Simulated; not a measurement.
# What HF and r²SCAN cost for C4H6BrCl

C4H6BrCl (SMILES C=CC(Cl)CBr) has 12 atoms, and is taken here as neutral and with spin multiplicity 1. A run at the r²SCAN-D4/def2-SVP level (136 basis functions) finished in 1.8 s, on 4 threads of an Arm Neoverse V1. Every run below took under ten seconds.

Neighbour distances: C–Br 1.95 Å, C–Cl 1.81 Å, C–C 1.32 to 1.52 Å, C–H 1.08 to 1.09 Å. Single points, run with an electronic-structure code. Each one ran with 4 threads of an Arm Neoverse V1.

| Method | Basis | Energy (hartree) | Wall time | Notes |
| --- | --- | --- | --- | --- |
| r²SCAN-D4 | def2-SVP (136 functions) | −3189.66624 | 1.8 s | no search from other starts |
| HF | STO-3G (53 functions) | −3152.32550 | 0.22 s |  |

No cost ratio is given, since the runs differ in settings.

The r²SCAN-D4/def2-SVP run was launched with `dft run input.yaml --threads 4 --pin off --max-ram 7830MiB --events-out events.jsonl --progress --plain --runs-dir runs`.

Times are wall-clock times, each measured once on a host shared with other jobs, which makes it rough. The times of the program are those of a development build of December 2026. Unless noted, its times include a search for a lower state from other starts. Results belong to these settings; their convergence is not shown here.
